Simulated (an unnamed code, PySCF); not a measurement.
# The cost of calculations on CH4BF2N

CH4BF2N has 9 atoms, and is taken here as neutral and with spin multiplicity 1. A run at the CCSD(T)/def2-TZVPP level (211 basis functions) finished in 69 s in the unnamed code, on 4 threads of an Arm Neoverse V1.

Neighbour distances include: B–F 1.33 Å, C–N 1.44 Å, B–N 1.39 Å, N–H 1.01 Å. The geometry need not be a minimum. Single points, computed with the unnamed code. Each run used 4 threads of an Arm Neoverse V1.

| Method | Basis | Energy (hartree) | Correlation energy (hartree) | HOMO–LUMO gap (eV) | Wall time | Notes |
| --- | --- | --- | --- | --- | --- | --- |
| LDA | def2-TZVPP (211 functions) | −317.73730 | – | – | 0.80 s |  |
| PBE-D4 | def2-TZVPP (211 functions) | −319.75688 | – | – | 1.2 s |  |
| B97M-V | def2-TZVPP (211 functions) | −320.03720 | – | – | 6.0 s |  |
| r²SCAN-D4 | def2-TZVPP (211 functions) | −319.95465 | – | – | 2.5 s |  |
| B3LYP-D4 | def2-TZVPP (211 functions) | −320.12486 | – | – | 1.7 s |  |
| PBE0-D4 | def2-TZVPP (211 functions) | −319.77327 | – | 8.60 | 1.7 s |  |
| ωB97M-V | def2-TZVPP (211 functions) | −320.00741 | – | – | 5.5 s |  |
| PBE-QIDH | def2-TZVPP (211 functions) | −319.73229 | – | – | 3.1 s | 5 frozen orbitals |
| MP2 | def2-QZVPP (405 functions) | −319.59191 | −1.05423 | – | 12 s | 5 frozen orbitals |
| RPA@PBE | def2-TZVPP (211 functions) | −319.98155 | −1.51243 | – | 3.3 s | 5 frozen orbitals |
| CCSD(T) | def2-TZVPP (211 functions) | −319.55087 | −1.02778 | – | 69 s | 5 frozen orbitals |

At the same numerical settings on the same kind of machine, PBE-QIDH/def2-TZVPP took about 2.5 times as long as PBE-D4/def2-TZVPP, RPA@PBE/def2-TZVPP about 2.6 times and CCSD(T)/def2-TZVPP about 55 times. No ratio to PBE-D4/def2-TZVPP is drawn for MP2/def2-QZVPP, since the runs differ in settings.

Another geometry was used too. Neighbour distances include: B–F 1.33 Å, C–N 1.45 Å, B–N 1.40 Å, N–H 1.01 Å. NMR calculations, run with PySCF 2.14.0 (with in-house routines). Settings: pcSseg-1 (105 functions); density fitting. Hardware for each run: 1 thread of an Intel Xeon Platinum 8488C (Sapphire Rapids).

| Method | Mean C shielding (ppm) | Mean H shielding (ppm) | HOMO–LUMO gap (eV) |
| --- | --- | --- | --- |
| B97-D | 148.6 | 28.87 | 6.95 |
| PBE0 | 155.4 | 28.74 | 9.14 |

The CCSD(T)/def2-TZVPP run was launched with `dft run in.yaml --threads 4 --pin off --events-out ev --progress --plain --max-ram 9574MiB`.

Times are wall-clock times, each measured once on a host shared with other jobs, which makes it rough. The times of the unnamed code are those of a development build of December 2026. Unless noted, its times include a search for a lower state from other starts. The results hold for the settings shown, and need not be converged.
